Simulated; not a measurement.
# What MP2 and CCSD(T) cost for C3H9BS

C3H9BS (SMILES CC1[BH2-][SH+]C1) has 14 atoms, and is taken here as neutral and with spin multiplicity 1. A run at the CCSD(T)/def2-SVP level (119 basis functions) took 5.4 s, on 2 threads of an Intel Xeon 6975P-C (Granite Rapids). Every run below took under ten seconds.

Neighbour distances include: C–S 1.87 Å, B–S 2.23 Å, C–C 1.53 Å, B–C 1.62 Å. Single points, run with an electronic-structure code. Hardware for each run: 2 threads of an Intel Xeon 6975P-C (Granite Rapids).

| Method | Basis | Energy (hartree) | Correlation energy (hartree) | Wall time | Notes |
| --- | --- | --- | --- | --- | --- |
| MP2 | def2-TZVPP (292 functions) | −541.91154 | −0.82443 | 5.4 s | 9 frozen orbitals |
| CCSD(T) | def2-SVP (119 functions) | −541.55119 | −0.75662 | 5.4 s | 9 frozen orbitals |

No cost ratio is given, since the runs differ in settings.

The CCSD(T)/def2-SVP run was launched with `dft run input.yaml --threads 2 --pin off --max-ram 5220MiB --events-out events.jsonl --progress --plain --runs-dir runs`.

Each time is the wall time of a single run on a shared host, where other jobs can slow it. The times of the program are those of a development build of December 2026. Unless noted, its times include a search for a lower state from other starts. Results belong to these settings; their convergence is not shown here.
